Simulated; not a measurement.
# Timings for InSiSbH3: r²SCAN and PBE0

InSiSbH3 (SMILES [SiH3][Sb-][In]) has 6 atoms, and is taken here with a charge of −1 and with spin multiplicity 3, which need not be its ground state. A run at the PBE0/def2-TZVPD level (182 basis functions) needed 68 s, on 2 threads of an Intel Xeon Platinum 8259CL (Cascade Lake). Every run below took under five minutes.

Neighbour distances: In–Sb 2.78 Å, Si–Sb 2.53 Å, Si–H 1.51 to 1.53 Å. Single point, computed with an electronic-structure code. Settings: def2-TZVPD (182 functions); unrestricted; core potential. PBE0 took 68 s on 2 threads of an Intel Xeon Platinum 8259CL (Cascade Lake). Result: energy −721.61433 hartree.

Another geometry was used too. Neighbour distances: In–Sb 2.75 Å, Si–Sb 2.44 Å, Si–H 1.42 Å. Single point, computed with an electronic-structure code. Settings: def2-SVPD (112 functions); unrestricted; no search from other starts; core potential. r²SCAN-D4 took 35 s on 2 threads of an Intel Xeon Platinum 8259CL (Cascade Lake). Result: energy −721.72462 hartree.

The highest filled level lies above zero in at least one run, where the extra charge is then held only by the finite basis.

The PBE0/def2-TZVPD run was launched with `dft run input.yaml --threads 2 --pin off --max-ram 4350MiB --events-out events.jsonl --progress --plain --runs-dir runs`.

Times are wall-clock times, each measured once on a shared host, where other jobs can slow it. The program was a development build of December 2026, and later builds may differ in speed. Unless noted, its times include a search for a lower state from other starts. The results hold for the settings shown, and need not be converged.
